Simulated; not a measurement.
# How long does r²SCAN take for Rb4Gd4Se8?

The system is a supercell of composition Rb4Gd4Se8. A relaxation of the atoms at the r²SCAN level (16 atoms, 2×2×2 k mesh) finished in 9.7 min, on 8 threads of an Intel Xeon Platinum 8259CL (Cascade Lake).

Starting cell: 16 atoms, edges of 8.540, 8.540 and 9.354 Å, angles of 62.8°, 62.8° and 60°, 31.38 Å³ per atom. Relaxation of the atoms, run with an electronic-structure code. Further output: populations. Settings: plane waves to 500 eV with PAW; a 2×2×2 k mesh; spin-polarised. r²SCAN took 9.7 min on 8 threads of an Intel Xeon Platinum 8259CL (Cascade Lake). Result: gap 0.53 eV, net moment 28.00 μB.

Another structure of this composition, at the start: 16 atoms, edges of 8.588, 8.588 and 9.412 Å, angles of 62.9°, 62.9° and 60°, 31.93 Å³ per atom. Relaxation of the atoms, computed with an electronic-structure code. Further output: populations. Settings: plane waves to 420 eV with PAW; a 2×2×2 k mesh; spin-polarised. PBE+U (U = 7 eV on Gd) took 93 s on 8 threads of an Intel Xeon Platinum 8259CL (Cascade Lake). Result: gap 1.13 eV, net moment 28.00 μB.

The r²SCAN run was launched with `dft run input.yaml --threads 8 --pin off --max-ram 14336MiB --backend cpu --events-out ev --progress --plain --runs-dir out`.

Times are wall-clock times, each measured once on a shared host, where other jobs can slow it. The times of the program are those of a development build of December 2026. Gaps lie between the cell's highest filled and lowest empty level on the k mesh. Some runs may not have reached the lowest state. The results hold for the settings shown, and need not be converged.
